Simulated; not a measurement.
# The cost of calculations on Al16N16H36

Al16N16H36 has 68 atoms, and is taken here with a charge of +1 and with spin multiplicity 2. A run at the PBE0-D4/def2-SVP level (692 basis functions) finished in 18 s, on one NVIDIA H100 GPU and 4 threads of an AMD EPYC 7R13 (Zen 3). Every run below took under a minute.

Neighbour distances: Al–N 1.90 to 2.00 Å, Al–H 1.59 to 1.60 Å, N–H 1.02 to 1.03 Å. Single points, run with an electronic-structure code. Settings: def2-SVP (692 functions); unrestricted; no search from other starts; density fitting. Hardware for each run: one NVIDIA H100 GPU and 4 threads of an AMD EPYC 7R13 (Zen 3).
- PBE-D4 (started from an earlier run): 25 s; energy −4772.96568 hartree
- PBE0-D4: 18 s; energy −4773.43712 hartree

No cost ratio is given, since the runs differ in settings.

The PBE0-D4 run was launched with `dft run in.yaml --threads 4 --pin off --events-out ev --progress --plain --max-ram 66560MiB --backend cuda --devices 0, --max-vram 37GiB`.

Times are wall-clock times, each measured once on a shared host, where other jobs can slow it. Other jobs may have used the GPU too. The program was a development build of December 2026, and later builds may differ in speed. The results hold for the settings shown, and need not be converged.
